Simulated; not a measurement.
# C9H21ClGeO3 at 9 levels of theory: results, times and hardware

C9H21ClGeO3 has 35 atoms, and is taken here as neutral and with spin multiplicity 1. A run at the CCSD(T)/def2-SVP level (323 basis functions) took 39 s, on one NVIDIA H100 GPU and 2 threads of an AMD EPYC 7R13 (Zen 3), building on an earlier run. Every run below took under a minute.

Neighbour distances include: Ge–Cl 2.15 Å, Ge–O 1.75 to 1.76 Å, C–O 1.44 to 1.45 Å, C–C 1.52 Å. Single points, computed with an electronic-structure code. Settings: no search from other starts. Each run used one NVIDIA H100 GPU and 2 threads of an AMD EPYC 7R13 (Zen 3).

| Method | Basis | Energy (hartree) | Correlation energy (hartree) | HOMO–LUMO gap (eV) | Dipole (D) | Wall time | Notes |
| --- | --- | --- | --- | --- | --- | --- | --- |
| PBE-D4 | def2-SVP (323 functions) | −3116.55671 | – | 5.29 | – | 2.7 s | started from an earlier run |
| r²SCAN-D4 | def2-TZVP (583 functions) | −3118.49329 | – | 5.85 | – | 4.4 s | density fitting; started from an earlier run |
| HF | 6-31G (190 functions) | −3112.00900 | – | 15.36 | – | 3.4 s |  |
| B3LYP-D4 | 6-31G (190 functions) | −3118.18559 | – | 6.81 | – | 4.2 s |  |
| PBE0-D4 | def2-SVP (323 functions) | −3116.71967 | – | 8.00 | – | 3.6 s | started from an earlier run |
| ωB97M-V | def2-TZVP (583 functions) | −3118.45009 | – | 12.14 | 1.64 | 10 s | density fitting; started from an earlier run; also forces |
| MP2 | cc-pVDZ (318 functions) | −3114.77756 | −2.15179 | – | – | 2.1 s | no frozen orbitals; density fitting |
| RPA@PBE | def2-TZVP (583 functions) | −3116.98197 | −4.29209 | – | – | 9.0 s | 26 frozen orbitals; started from an earlier run |
| CCSD(T) | def2-SVP (323 functions) | −3114.19440 | −2.40878 | – | – | 39 s | 26 frozen orbitals; started from an earlier run |

No ratio to PBE-D4/def2-SVP is drawn for the higher levels, because of different settings or a start from an earlier run.

The CCSD(T)/def2-SVP run was launched with `dft run in.yaml --threads 2 --pin off --events-out ev --progress --plain --max-ram 32768MiB --backend cuda --devices 0, --max-vram 18GiB`.

Each time is the wall time of a single run on a shared host, where other jobs can slow it. Other jobs may have used the GPU too. The program was a development build of December 2026, and later builds may differ in speed. Results belong to these settings; their convergence is not shown here.
